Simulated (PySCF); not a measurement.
What M06-L and B3LYP cost for ErP5I2

ErP5I2 has 8 atoms, and is taken here as neutral and with spin multiplicity 1. A run at the B3LYP level (175 basis functions) finished in 15 s in PySCF, on 4 threads of an Intel Xeon Platinum 8488C (Sapphire Rapids), building on an earlier run. Every run below took under a minute.

Neighbour distances: Er–I 2.82 Å, Er–P 3.06 to 3.07 Å, P–P 2.13 to 2.14 Å. Single points with forces, run with PySCF 2.14.0. Settings: Er lcecp-1-SVP with ECP57, P def2-SVP, I def2-SVP with ECP28 (175 functions); density fitting; 11 f electrons in the core, outside the multiplicity; started from an earlier run. Each one ran with 4 threads of an Intel Xeon Platinum 8488C (Sapphire Rapids).

Method  Energy (hartree)  HOMO–LUMO gap (eV)  Dipole (D)  Wall time
M06-L   −2340.48648       1.91                1.81        18 s
TPSS    −2340.03723       1.94                2.37        17 s
HF      −2334.50122       8.06                4.18        10 s
B3LYP   −2340.40879       3.03                2.91        15 s

No ratio to M06-L is drawn for B3LYP, because of a start from an earlier run.

The B3LYP run was launched with:
    OMP_NUM_THREADS=4 python run.py

Each time is the wall time of a single run on a host shared with other jobs, which makes it rough. Results belong to these settings; their convergence is not shown here.
